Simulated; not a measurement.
# The cost of calculations on C2H3SSi

C2H3SSi has 7 atoms, and is taken here with a charge of −1 and with spin multiplicity 1. A run at the CCSD(T)/def2-TZVPPD level (224 basis functions) needed 67 s, on 2 threads of an Intel Xeon 6975P-C (Granite Rapids).

Neighbour distances: Si–S 2.01 Å, Si–C 1.77 to 1.91 Å, C–H 1.09 to 1.10 Å. Single points, run with an electronic-structure code. Settings: def2-TZVPPD (224 functions). Each run used 2 threads of an Intel Xeon 6975P-C (Granite Rapids).

| Method | Energy (hartree) | Correlation energy (hartree) | HOMO–LUMO gap (eV) | Wall time | Notes |
| --- | --- | --- | --- | --- | --- |
| PBE-D4 | −765.25297 | – | – | 3.8 s |  |
| r²SCAN-D4 | −765.56774 | – | – | 4.5 s |  |
| B3LYP-D4 | −765.72304 | – | – | 3.3 s |  |
| PBE0-D4 | −765.31331 | – | 2.78 | 3.6 s |  |
| ωB97M-V | −765.59530 | – | – | 12 s |  |
| CCSD(T) | −764.57982 | −0.68074 | – | 67 s | 12 frozen orbitals |

On like hardware and at like settings, r²SCAN-D4 took about 1.2 times as long as PBE-D4, ωB97M-V about 3.0 times and CCSD(T) about 18 times.

The CCSD(T) run was launched with `dft run in.yaml --threads 2 --pin off --events-out ev --progress --plain --max-ram 4352MiB`.

Times are wall-clock times, each measured once on a host shared with other jobs, which makes it rough. The program was a development build of December 2026, and later builds may differ in speed. Unless noted, its times include a search for a lower state from other starts. Results belong to these settings; their convergence is not shown here.
